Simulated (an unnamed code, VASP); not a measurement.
# Ti2S: PBE and r²SCAN

The system is a crystal of composition Ti2S. A relaxation of cell and atoms at the r²SCAN+U level (3 atoms, 12×12×8 k mesh) needed 77 s in the unnamed code, on 1 thread of an Intel Xeon Platinum 8488C (Sapphire Rapids).

Starting cell: 3 atoms, space group P-3m1, edges of 3.384, 3.384 and 5.150 Å, angles of 90°, 90° and 120°, 17.03 Å³ per atom. Relaxation of cell and atoms, computed with the unnamed code. Settings: plane waves to 500 eV with PAW; a 12×12×8 k mesh; no spin polarisation. r²SCAN+U (U = 4 eV on Ti) took 77 s on 1 thread of an Intel Xeon Platinum 8488C (Sapphire Rapids). Result: relaxed volume 17.05 Å³/atom, no gap.

Starting cell: 3 atoms, space group P-3m1, edges of 3.430, 3.430 and 5.488 Å, angles of 90°, 90° and 120°, 18.64 Å³ per atom. Relaxation of cell and atoms, run with VASP 6.6.1. Settings: plane waves to 500 eV with PAW (S, Ti_sv); an 8×8×4 k mesh; no spin polarisation; PBE. Result: relaxed volume 16.29 Å³/atom, no gap.

The r²SCAN+U run was launched with `dft run input.yaml --threads 1 --pin off --max-ram 2560MiB --backend cpu --events-out ev --progress --plain --runs-dir out`.

Each time is the wall time of a single run on a shared host, where other jobs can slow it. The times of the unnamed code are those of a development build of December 2026. The results hold for the settings shown, and need not be converged.
